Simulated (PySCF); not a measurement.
# C5H9ClSe at 2 levels of theory: results, times and hardware

C5H9ClSe (SMILES CCC(Cl)C(C)=[Se]) has 16 atoms, and is taken here as neutral and with spin multiplicity 1. An NMR calculation at the PBE0/pcSseg-1 level (195 basis functions) took 30 s in PySCF, on 1 thread of an Arm Neoverse V2. Every run below took under a minute.

Neighbour distances: C–Se 1.77 Å, C–Cl 1.80 Å, C–C 1.48 to 1.53 Å, C–H 1.09 Å. NMR calculations, run with PySCF 2.14.0 (with in-house routines). Settings: density fitting. Each one ran with 1 thread of an Arm Neoverse V2.

| Method | Basis | Mean C shielding (ppm) | Mean H shielding (ppm) | HOMO–LUMO gap (eV) | Wall time | Notes |
| --- | --- | --- | --- | --- | --- | --- |
| PW91 | STO-3G (61 functions) | 159.8 | 30.81 | 1.66 | 5.8 s | continuum solvent, methanol |
| PBE0 | pcSseg-1 (195 functions) | 92.0 | 29.22 | 3.72 | 30 s | also field gradients and a triplet excitation |

No cost ratio is given, since the runs differ in settings.

Each time is the wall time of a single run on a host shared with other jobs, which makes it rough. Results belong to these settings; their convergence is not shown here.
